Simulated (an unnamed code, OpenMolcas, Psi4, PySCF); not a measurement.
# CISD for CH3S

CH3S (SMILES C[S-]) has 5 atoms, and is taken here with a charge of −1 and with spin multiplicity 1.

Neighbour distances: C–S 1.81 Å, C–H 1.10 Å. Single points, run with the unnamed code. Settings: STO-3G (17 functions). Hardware for each run: 1 thread of an Arm Neoverse V1.

| Method | Energy (hartree) | Correlation energy (hartree) | Wall time | Notes |
| --- | --- | --- | --- | --- |
| PBE | −432.75984 | – | 0.89 s |  |
| revPBE | −432.92308 | – | 0.89 s |  |
| r²SCAN | −432.96958 | – | 2.1 s |  |
| HF | −432.10227 | – | 0.10 s |  |
| HSE06 | −432.82578 | – | 1.1 s |  |
| PBE0 | −432.83609 | – | 0.89 s |  |
| ωB97M-V | −433.03272 | – | 14 s |  |
| B2PLYP | −432.76211 | – | 1.1 s | 6 frozen orbitals |
| MP2 | −432.16735 | −0.06508 | 0.10 s | 6 frozen orbitals |
| RPA@PBE | −432.23550 | −0.14179 | 1.3 s | 6 frozen orbitals |
| CCSD(T) | −432.18997 | −0.08770 | 0.14 s | 6 frozen orbitals |
| CCSDT | −432.19011 | −0.08784 | 0.20 s | 6 frozen orbitals |
| CCSDT(Q) | −432.19017 | −0.08790 | 0.22 s | 6 frozen orbitals |
| CCSDTQ | −432.19018 | −0.08791 | 2.7 s | 6 frozen orbitals |
| full CI | −432.19018 | – | 0.52 s | 6 frozen orbitals |

With matching settings and hardware, ωB97M-V took about 7.0 times as long as r²SCAN, B2PLYP about 0.55 times and RPA@PBE about 0.62 times. A ratio under one can come from fewer iterations or a quieter host. No ratio to r²SCAN is drawn for some of the others, because of different settings or a very short run. CCSDTQ lies 0.21 millihartree below CCSD(T).

Another geometry was used too. Neighbour distances: C–S 1.81 Å, C–H 1.12 Å. NMR calculations, computed with PySCF 2.14.0 (with in-house routines). Settings: pcSseg-2 (121 functions); density fitting. Each run used 1 thread of an Arm Neoverse N1.

| Method | Mean C shielding (ppm) | Mean H shielding (ppm) | HOMO–LUMO gap (eV) |
| --- | --- | --- | --- |
| PBE | 152.8 | 28.14 | 2.62 |
| PBE0 | 160.7 | 28.75 | 4.39 |

Neighbour distances: C–S 1.81 Å, C–H 1.10 Å. Single points, computed with Psi4 1.11.

| Method | Basis | Energy (hartree) | Correlation energy (hartree) | HOMO–LUMO gap (eV) | Notes |
| --- | --- | --- | --- | --- | --- |
| r²SCAN | aug-cc-pVDZ (77 functions) | −438.07445 | – | 2.34 |  |
| ωB97X | cc-pVDZ-F12 (96 functions) | −438.13944 | – | 7.25 |  |
| MP2 | cc-pVTZ (106 functions) | −437.53266 | −0.36648 | – | 6 frozen orbitals |
| CISD | 6-311G* (53 functions) | −437.55103 | −0.39679 | – | no frozen orbitals |

No ratio to r²SCAN/aug-cc-pVDZ is drawn for ωB97X/cc-pVDZ-F12, MP2/cc-pVTZ or CISD/6-311G*, since the runs differ in hardware or settings. The highest filled level lies above zero in at least one run, where the extra charge is then held only by the finite basis.

The geometry is the same as just above. Single points, computed with OpenMolcas 26.06. Settings: STO-3G (17 functions). Each one ran with 1 thread of an Arm Neoverse V1.

| Method | Energy (hartree) | Correlation energy (hartree) | HOMO–LUMO gap (eV) | Notes |
| --- | --- | --- | --- | --- |
| PBE | −432.75984 | – | 7.07 |  |
| r²SCAN | −432.96959 | – | 7.75 |  |
| HF | −432.10227 | – | 19.22 |  |
| B3LYP | −433.01311 | – | 9.43 |  |
| B2PLYP | −432.76211 | – | – | 6 frozen orbitals |
| MP2 | −432.16735 | −0.06508 | – | 6 frozen orbitals |
| CISD | −432.18638 | −0.08411 | – | 6 frozen orbitals |

The highest filled level lies above zero in at least one run, where the extra charge is then held only by the finite basis.

The CISD/6-311G* run was launched with `python run.py`.

Each time is the wall time of a single run on a host shared with other jobs, which makes it rough. The times of the unnamed code are those of a development build of December 2026. Unless noted, its times include a search for a lower state from other starts. The results hold for the settings shown, and need not be converged.
